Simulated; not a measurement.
# C5H4F6 at 11 levels of theory: results, times and hardware

C5H4F6 (SMILES FC1C(F)C(F)C(F)(F)C1F) has 15 atoms, and is taken here as neutral and with spin multiplicity 1. A run at the CCSD(T)/def2-TZVPP level (397 basis functions) needed 36 s, on one NVIDIA H100 GPU and 4 threads of an AMD EPYC 7R13 (Zen 3). Every run below took under a minute.

Neighbour distances: C–F 1.35 to 1.37 Å, C–C 1.52 to 1.54 Å, C–H 1.09 to 1.10 Å. Single points, run with an electronic-structure code. Hardware for each run: one NVIDIA H100 GPU and 4 threads of an AMD EPYC 7R13 (Zen 3).

| Method | Basis | Energy (hartree) | Correlation energy (hartree) | HOMO–LUMO gap (eV) | Dipole (D) | Wall time | Notes |
| --- | --- | --- | --- | --- | --- | --- | --- |
| LDA | def2-TZVPP (397 functions) | −786.78436 | – | 6.45 | – | 2.5 s |  |
| BLYP-D4 | def2-TZVPP (397 functions) | −792.21079 | – | 6.67 | – | 1.7 s |  |
| B97M-V | def2-TZVPP (397 functions) | −792.10568 | – | 7.43 | – | 2.2 s |  |
| r²SCAN-D4 | def2-TZVPP (397 functions) | −791.96650 | – | 7.26 | 2.66 | 2.4 s | also forces |
| HSE06-D4 | def2-TZVPP (397 functions) | −791.50053 | – | 8.57 | – | 3.6 s |  |
| PBE0-D4 | def2-TZVPP (397 functions) | −791.53551 | – | 9.36 | – | 2.1 s |  |
| ωB97X-V | def2-TZVPP (397 functions) | −792.07326 | – | 14.03 | – | 4.5 s |  |
| PBE-QIDH | def2-TZVPP (397 functions) | −791.42227 | – | – | – | 3.4 s | 11 frozen orbitals |
| MP2 | def2-QZVPP (747 functions) | −791.12577 | −2.47905 | – | – | 6.0 s | 11 frozen orbitals |
| RPA@PBE | def2-TZVPP (397 functions) | −791.94990 | −3.46859 | – | – | 8.0 s | 11 frozen orbitals |
| CCSD(T) | def2-TZVPP (397 functions) | −791.00445 | −2.39078 | – | – | 36 s | 11 frozen orbitals |

No ratio to LDA/def2-TZVPP is drawn for the higher levels, because of different settings or a GPU on a shared host.

The CCSD(T)/def2-TZVPP run was launched with `dft run in.yaml --threads 4 --pin off --events-out ev --progress --plain --max-ram 63488MiB --backend cuda --devices 0, --max-vram 37GiB`.

Times are wall-clock times, each measured once on a shared host, where other jobs can slow it. Other jobs may have used the GPU too. The program was a development build of December 2026, and later builds may differ in speed. Unless noted, its times include a search for a lower state from other starts. Results belong to these settings; their convergence is not shown here.
